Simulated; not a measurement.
# BNH4OCl2: results and run times by method

BNH4OCl2 has 9 atoms, and is taken here as neutral and with spin multiplicity 1. A geometry optimisation at the PBE0-D4/def2-SVP level (98 basis functions) finished in 27 s, on 2 threads of an Intel Xeon 6975P-C (Granite Rapids). Every run below took under a minute.

Neighbour distances at the start include: B–Cl 1.78 Å, B–O 1.39 Å, B–N 1.39 Å, Cl–H 1.33 Å. No bond of normal length joins BNH3OCl and HCl, which come within 2.20 Å. Geometry optimisation, computed with an electronic-structure code. Settings: def2-SVP (98 functions). PBE0-D4 took 27 s on 2 threads of an Intel Xeon 6975P-C (Granite Rapids). Result: energy −1076.91252 hartree, dipole 1.16 D.

Neighbour distances at the start include: B–Cl 1.78 Å, B–O 1.36 Å, B–N 1.49 Å, Cl–H 1.34 Å. No bond of normal length joins BNH3OCl and HCl, which come within 2.25 Å. Geometry optimisation, computed with an electronic-structure code. Settings: def2-SVP (98 functions). PBE-D4 took 24 s on 2 threads of an Arm Neoverse V2. Result: energy −1076.81754 hartree, dipole 3.13 D.

The PBE0-D4 run was launched with `dft run input.yaml --threads 2 --pin off --max-ram 3072MiB --backend cpu --events-out ev --progress --plain --runs-dir out`.

Times are wall-clock times, each measured once on a host shared with other jobs, which makes it rough. The program was a development build of December 2026, and later builds may differ in speed. Unless noted, its times include a search for a lower state from other starts. Results belong to these settings; their convergence is not shown here.
